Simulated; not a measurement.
# C2H9SSi: results and run times by method

C2H9SSi (SMILES C[SiH](C)[SH2+]) has 13 atoms, and is taken here with a charge of +1 and with spin multiplicity 1. A run at the CCSD(T)/def2-SVP level (109 basis functions) finished in 14 s, on 1 thread of an Arm Neoverse V1. Every run below took under a minute.

Neighbour distances include: Si–S 2.38 Å, Si–C 1.86 Å, S–H 1.35 Å, Si–H 1.48 Å. Single points, computed with an electronic-structure code. Each run used 1 thread of an Arm Neoverse V1.

| Method | Basis | Energy (hartree) | Correlation energy (hartree) | HOMO–LUMO gap (eV) | Wall time | Notes |
| --- | --- | --- | --- | --- | --- | --- |
| PBE0 | def2-TZVPD (244 functions) | −768.76993 | – | 8.64 | 18 s | also forces |
| MP2 | def2-TZVPP (272 functions) | −767.94334 | −0.65821 | – | 12 s | 12 frozen orbitals |
| CCSD(T) | def2-SVP (109 functions) | −767.56137 | −0.60939 | – | 14 s | 12 frozen orbitals |

No ratio to PBE0/def2-TZVPD is drawn for MP2/def2-TZVPP or CCSD(T)/def2-SVP, since the runs differ in settings.

Another geometry was used too. Neighbour distances include: Si–S 2.49 Å, Si–C 1.88 Å, S–H 1.33 Å, Si–H 1.46 Å. Single point, run with an electronic-structure code. Settings: def2-SVP (109 functions); no search from other starts. r²SCAN-D4 took 3.9 s on 1 thread of an Arm Neoverse V1. Result: energy −768.69324 hartree.

The CCSD(T)/def2-SVP run was launched with `dft run input.yaml --threads 1 --pin off --max-ram 2610MiB --events-out events.jsonl --progress --plain --runs-dir runs`.

Times are wall-clock times, each measured once on a host shared with other jobs, which makes it rough. The program was a development build of December 2026, and later builds may differ in speed. Unless noted, its times include a search for a lower state from other starts. The results hold for the settings shown, and need not be converged.
